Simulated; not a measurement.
Timings for Si2N2H7SCl: PBE, CCSD(T) and more

Si2N2H7SCl (SMILES N[SiH2]S[SiH](N)Cl) has 13 atoms, and is taken here as neutral and with spin multiplicity 1. A run at the CCSD(T)/def2-TZVPP level (328 basis functions) finished in 6.0 s, on one NVIDIA H100 GPU and 2 threads of an AMD EPYC 7R13 (Zen 3). Every run below took under ten seconds.

Neighbour distances include: Si–Cl 2.06 Å, Si–S 2.11 to 2.17 Å, Si–N 1.71 to 1.72 Å, Si–H 1.48 Å. Single points, run with an electronic-structure code. Each run used one NVIDIA H100 GPU and 2 threads of an AMD EPYC 7R13 (Zen 3).

Method     Basis                       Energy (hartree)  Correlation energy (hartree)  HOMO–LUMO gap (eV)  Dipole (D)  Wall time  Notes
PBE-D4     def2-TZVPP (328 functions)  −1550.58719       –                             5.51                3.51        2.8 s      also forces
r²SCAN-D4  def2-TZVPP (328 functions)  −1551.20915       –                             6.20                3.59        3.1 s      also forces
PBE0-D4    def2-TZVPP (328 functions)  −1550.72425       –                             7.67                –           3.0 s
ωB97M-V    def2-TZVPP (328 functions)  −1551.24469       –                             11.43               3.52        3.9 s      also forces
ωB97X-V    def2-TZVPP (328 functions)  −1551.12078       –                             11.97               –           2.9 s
B2PLYP     def2-TZVPP (328 functions)  −1550.78723       –                             –                   –           3.9 s      22 frozen orbitals
MP2        def2-QZVPP (604 functions)  −1549.32986       −1.12579                      –                   –           3.7 s      22 frozen orbitals
CCSD(T)    def2-TZVPP (328 functions)  −1549.30740       −1.15112                      –                   –           6.0 s      22 frozen orbitals

No ratio to PBE-D4/def2-TZVPP is drawn for the higher levels, because of different settings or a GPU on a shared host.

The CCSD(T)/def2-TZVPP run was launched with:
    dft run in.yaml --threads 2 --pin off --events-out ev --progress --plain --max-ram 22528MiB --backend cuda --devices 0, --max-vram 18GiB

Each time is the wall time of a single run on a host shared with other jobs, which makes it rough. Other jobs may have used the GPU too. The times of the program are those of a development build of December 2026. Unless noted, its times include a search for a lower state from other starts. Results belong to these settings; their convergence is not shown here.
